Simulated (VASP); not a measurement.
# Timings for SiS: PBE and PBE0

The system is a periodic cell of composition SiS. A run at the PBE0 level (2 atoms, 1×1×1 k mesh) took 40 s in VASP, with 1 MPI rank on an Intel Xeon 6975P-C (Granite Rapids).

Cell: 2 atoms, edges of 9.000 Å, angles of 90°. Single points with forces and stress, run with VASP 6.6.1. Settings: plane waves to 400 eV with PAW (S, Si); a 1×1×1 k mesh; no spin polarisation. Each run used 1 MPI rank on an Intel Xeon 6975P-C (Granite Rapids).

| Method | Gap (eV) | Largest force (eV/Å) | Wall time |
| --- | --- | --- | --- |
| PBE | 3.82 | 0.542 | 14 s |
| PBE0 | 5.78 | 0.092 | 40 s |

No cost ratio is given, because of possibly different loads on the hosts. The gap is 1.96 eV wider with PBE0 than with PBE. The time of PBE0 includes a first step with PBE, which took 12 s.

Each step of the PBE0 run was launched with `mpirun -np 1 vasp_gam > vasp.out`.

Times are wall-clock times, each measured once on a shared host, where other jobs can slow it. Gaps lie between the cell's highest filled and lowest empty level on the k mesh. The results hold for the settings shown, and need not be converged.
